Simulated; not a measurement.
# What PBE and RPA@PBE cost for Mo6

Mo6 has 6 atoms, and is taken here with a charge of +1 and with spin multiplicity 2. A run at the RPA@PBE/def2-TZVP level (240 basis functions) finished in 41 s, on 4 threads of an Arm Neoverse V1, building on an earlier run.

Neighbour distances: Mo–Mo 2.24 to 3.53 Å. Single points, computed with an electronic-structure code. Settings: unrestricted; no search from other starts. Hardware for each run: 4 threads of an Arm Neoverse V1.

| Method | Basis | Energy (hartree) | Correlation energy (hartree) | Wall time | Notes |
| --- | --- | --- | --- | --- | --- |
| PBE-D4 | def2-TZVP (240 functions) | −409.29884 | – | 17 s | core potential; started from an earlier run |
| r²SCAN-D4 | def2-TZVP (240 functions) | −409.24641 | – | 56 s | core potential; started from an earlier run |
| HF | STO-3G (162 functions) | −23615.77588 | – | 2.1 min |  |
| PBE0-D4 | def2-TZVP (240 functions) | −408.91185 | – | 2.3 min | core potential; started from an earlier run |
| MP2 | def2-TZVP (240 functions) | −407.06250 | −2.22581 | 92 s | no frozen orbitals; core potential; started from an earlier run |
| RPA@PBE | def2-TZVP (240 functions) | −408.18484 | −3.88977 | 41 s | no frozen orbitals; core potential; started from an earlier run |

No ratio to PBE-D4/def2-TZVP is drawn for the higher levels, because of a start from an earlier run. ⟨S²⟩ of the unrestricted determinant reaches 12.98, against 0.75 for a pure spin state.

The RPA@PBE/def2-TZVP run was launched with `dft run in.yaml --threads 4 --pin off --events-out ev --progress --plain --max-ram 4787MiB`.

Times are wall-clock times, each measured once on a host shared with other jobs, which makes it rough. The times of the program are those of a development build of December 2026. The results hold for the settings shown, and need not be converged.
